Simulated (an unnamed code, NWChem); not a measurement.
# Timings for GeNH3ClF: r²SCAN, CCSD(T) and more

GeNH3ClF (SMILES [NH2][GeH]([F])[Cl]) has 7 atoms, and is taken here as neutral and with spin multiplicity 1. A run at the CCSD(T)/def2-TZVP level (165 basis functions) finished in 90 s in the unnamed code, on 2 threads of an Intel Xeon at 2.5 GHz (Skylake/Cascade Lake).

Neighbour distances include: Ge–Cl 2.16 Å, Ge–F 1.76 Å, Ge–N 1.81 Å, Ge–H 1.52 Å. Single points, run with the unnamed code. Each one ran with 2 threads of an Intel Xeon at 2.5 GHz (Skylake/Cascade Lake).
- PBE0 (def2-TZVPD, 204 functions; also forces): 13 s; energy −2693.21937 hartree, HOMO–LUMO gap 8.05 eV, dipole 2.50 D
- CCSD(T) (def2-TZVP, 165 functions; 16 frozen orbitals): 90 s; energy −2691.64162 hartree, correlation energy −0.94966 hartree

No cost ratio is given, since the runs differ in settings.

Another geometry was used too. Neighbour distances include: Ge–Cl 2.13 Å, Ge–F 1.74 Å, Ge–N 1.80 Å, Ge–H 1.52 Å. Single points, run with NWChem 7.3.0.
- PBE0 (6-311G**, 124 functions; also forces): energy −2693.14168 hartree, dipole 2.63 D
- B2PLYP (aug-cc-pVDZ, 136 functions; 16 frozen orbitals): energy −2693.03294 hartree

Another geometry was used too. Neighbour distances include: Ge–Cl 2.08 Å, Ge–F 1.77 Å, Ge–N 1.80 Å, Ge–H 1.50 Å. Single point, computed with the unnamed code. Settings: def2-SVP (93 functions); no search from other starts. r²SCAN-D4 took 3.3 s on 2 threads of an Intel Xeon at 2.5 GHz (Skylake/Cascade Lake). Result: energy −2693.06217 hartree.

The CCSD(T)/def2-TZVP run was launched with `dft run input.yaml --threads 2 --pin off --max-ram 4350MiB --events-out events.jsonl --progress --plain --runs-dir runs`.

Times are wall-clock times, each measured once on a host shared with other jobs, which makes it rough. The times of the unnamed code are those of a development build of December 2026. Unless noted, its times include a search for a lower state from other starts. The results hold for the settings shown, and need not be converged.
